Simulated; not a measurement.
The cost of calculations on GeSiH6O

GeSiH6O has 9 atoms, and is taken here with a charge of −1 and with spin multiplicity 2. A run at the MP2/def2-SVP level (94 basis functions) finished in 2.2 s, on 1 thread of an Arm Neoverse V2. Every run below took under a minute.

Neighbour distances: Ge–O 2.03 Å, Si–O 1.61 Å, Ge–H 1.59 Å, Si–H 1.52 Å. Single points, computed with an electronic-structure code. Settings: def2-SVP (94 functions); unrestricted. Each one ran with 1 thread of an Arm Neoverse V2.

Method  Energy (hartree)  Correlation energy (hartree)  Wall time  Notes
PBE     −2444.35193       –                             4.2 s
r²SCAN  −2444.84500       –                             11 s
HF      −2442.22290       –                             2.0 s
B3LYP   −2444.98601       –                             5.4 s
MP2     −2442.75930       −0.53640                      2.2 s      15 frozen orbitals

No ratio to PBE is drawn for r²SCAN, B3LYP or MP2, because of searches for a lower state.

The MP2 run was launched with:
    dft run input.yaml --threads 1 --pin off --max-ram 3480MiB --events-out events.jsonl --progress --plain --runs-dir runs

Each time is the wall time of a single run on a host shared with other jobs, which makes it rough. The program was a development build of December 2026, and later builds may differ in speed. Unless noted, its times include a search for a lower state from other starts. The results hold for the settings shown, and need not be converged.
